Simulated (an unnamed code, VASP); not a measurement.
# BaPtH4 at 2 levels of theory: results, times and hardware

The system is a crystal of composition BaPtH4. A relaxation of cell and atoms at the r²SCAN+rVV10 level (6 atoms, 6×6×6 k mesh) finished in 17 min in VASP, with 1 MPI rank on an Intel Xeon.

Starting cell: 6 atoms, space group Cmmm, edges of 4.221, 4.221 and 3.582 Å, angles of 90°, 90° and 94.8°, 10.60 Å³ per atom. Relaxation of cell and atoms, run with VASP 6.6.1. Settings: plane waves to 550 eV with PAW (Ba_sv, H, Pt); a 6×6×6 k mesh; no spin polarisation. r²SCAN+rVV10 took 17 min with 1 MPI rank on an Intel Xeon. Result: relaxed volume 10.98 Å³/atom, no gap.

The time of r²SCAN+rVV10 includes a first relaxation with PBE, which took 2.5 min.

Starting cell: 6 atoms, space group P1, edges of 4.194, 4.214 and 3.607 Å, angles of 91.1°, 88.5° and 95°, 10.58 Å³ per atom. Relaxation of cell and atoms, run with the unnamed code. Settings: plane waves to 420 eV with PAW; a 4×4×6 k mesh; no spin polarisation; PBEsol. Result: relaxed volume 11.28 Å³/atom, no gap.

Each step of the r²SCAN+rVV10 run was launched with `mpirun -np 1 vasp_std > vasp.out`.

Each time is the wall time of a single run on a host shared with other jobs, which makes it rough. The unnamed code was a development build of December 2026. The results hold for the settings shown, and need not be converged.
